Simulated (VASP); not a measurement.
# RaIr at 2 levels of theory: results, times and hardware

The system is a crystal of composition RaIr. A run at the r²SCAN level (2 atoms, 8×8×8 k mesh) finished in 74 s in VASP, with 1 MPI rank on an Intel Xeon. Every run below took under five minutes.

Cell: 2 atoms, space group Pm-3m, edges of 3.992 Å, angles of 90°, 31.80 Å³ per atom. Single points, computed with VASP 6.6.1. Settings: no spin polarisation. Each run used 1 MPI rank on an Intel Xeon.
- PBE (plane waves to 500 eV with PAW (Ir, Ra_sv); 6×6×6 mesh): 15 s; no gap, pressure −3.5 GPa
- r²SCAN (plane waves to 550 eV with PAW (Ir, Ra_sv); 8×8×8 mesh): 74 s; no gap, pressure −3.7 GPa

No ratio is drawn from the two times, since the runs differ in settings. The time of r²SCAN includes a first step with PBE, which took 20 s.

Each step of the r²SCAN run was launched with `mpirun -np 1 vasp_std > vasp.out`.

Each time is the wall time of a single run on a shared host, where other jobs can slow it. Results belong to these settings; their convergence is not shown here.
